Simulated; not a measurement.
What PBE0 and CCSD(T) cost for BSi2HS

BSi2HS (SMILES B1[Si]2=[Si]=S12) has 5 atoms, and is taken here as neutral and with spin multiplicity 1. A run at the CCSD(T)/def2-TZVP level (148 basis functions) took 12 s, on 1 thread of an Intel Xeon 6975P-C (Granite Rapids). Every run below took under a minute.

Neighbour distances include: Si–S 2.20 to 2.61 Å, Si–Si 2.33 Å, B–S 1.83 Å, B–Si 1.93 Å. Single points, run with an electronic-structure code. Each one ran with 1 thread of an Intel Xeon 6975P-C (Granite Rapids).

Method   Basis                       Energy (hartree)  Correlation energy (hartree)  HOMO–LUMO gap (eV)  Dipole (D)  Wall time  Notes
PBE0     def2-TZVPD (178 functions)  −1002.22147       –                             3.45                0.59        5.4 s      also forces
CCSD(T)  def2-TZVP (148 functions)   −1001.18829       −0.54349                      –                   –           12 s       16 frozen orbitals

No ratio is drawn from the two times, since the runs differ in settings.

The CCSD(T)/def2-TZVP run was launched with:
    dft run input.yaml --threads 1 --pin off --max-ram 2610MiB --events-out events.jsonl --progress --plain --runs-dir runs

Times are wall-clock times, each measured once on a host shared with other jobs, which makes it rough. The program was a development build of December 2026, and later builds may differ in speed. Unless noted, its times include a search for a lower state from other starts. Results belong to these settings; their convergence is not shown here.
